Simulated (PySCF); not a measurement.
# What OPBE and PBE0 cost for C4H8F2O2

C4H8F2O2 (SMILES COCCOC(F)F) has 16 atoms, and is taken here as neutral and with spin multiplicity 1. An NMR calculation at the PBE0/pcSseg-1 level (176 basis functions) needed 23 s in PySCF, on 1 thread of an Arm Neoverse V2. Every run below took under a minute.

Neighbour distances: C–F 1.34 to 1.36 Å, C–O 1.34 to 1.42 Å, C–C 1.53 Å, C–H 1.09 to 1.11 Å. NMR calculations, run with PySCF 2.14.0 (with in-house routines). Settings: pcSseg-1 (176 functions); density fitting. Hardware for each run: 1 thread of an Arm Neoverse V2.
- OPBE (continuum solvent, acetone): 16 s; mean C shielding 105.0 ppm, mean H shielding 27.43 ppm, HOMO–LUMO gap 6.97 eV
- revPBE (continuum solvent, chloroform; also field gradients): 17 s; mean C shielding 96.8 ppm, mean H shielding 27.52 ppm, HOMO–LUMO gap 6.77 eV
- PBE0: 23 s; mean C shielding 102.8 ppm, mean H shielding 27.66 ppm, HOMO–LUMO gap 9.14 eV

No ratio to OPBE is drawn for PBE0, since the runs differ in settings.

Times are wall-clock times, each measured once on a shared host, where other jobs can slow it. Results belong to these settings; their convergence is not shown here.
